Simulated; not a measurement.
# C4H9ClSi: results and run times by method

C4H9ClSi (SMILES [SiH3]C1CCC1Cl) has 15 atoms, and is taken here as neutral and with spin multiplicity 1. A run at the CCSD(T)/def2-SVP level (137 basis functions) finished in 9.9 s, on 2 threads of an Intel Xeon 6975P-C (Granite Rapids). Every run below took under a minute.

Neighbour distances include: C–Cl 1.81 Å, Si–C 1.90 Å, C–C 1.54 to 1.56 Å, Si–H 1.50 to 1.51 Å. Single points, run with an electronic-structure code. Each run used 2 threads of an Intel Xeon 6975P-C (Granite Rapids).
- MP2 (def2-TZVPP, 334 functions; 14 frozen orbitals): 8.7 s; energy −906.18696 hartree, correlation energy −0.99932 hartree
- CCSD(T) (def2-SVP, 137 functions; 14 frozen orbitals): 9.9 s; energy −905.65917 hartree, correlation energy −0.89961 hartree

No cost ratio is given, since the runs differ in settings.

Another geometry was used too. Neighbour distances include: C–Cl 1.78 Å, Si–C 1.90 Å, C–C 1.53 to 1.54 Å, Si–H 1.46 to 1.47 Å. Single point, computed with an electronic-structure code. Settings: def2-SVP (137 functions); no search from other starts. r²SCAN-D4 took 1.5 s on 2 threads of an Intel Xeon 6975P-C (Granite Rapids). Result: energy −906.99740 hartree, HOMO–LUMO gap 7.12 eV.

The CCSD(T)/def2-SVP run was launched with `dft run input.yaml --threads 2 --pin off --max-ram 5220MiB --events-out events.jsonl --progress --plain --runs-dir runs`.

Each time is the wall time of a single run on a host shared with other jobs, which makes it rough. The program was a development build of December 2026, and later builds may differ in speed. Unless noted, its times include a search for a lower state from other starts. The results hold for the settings shown, and need not be converged.
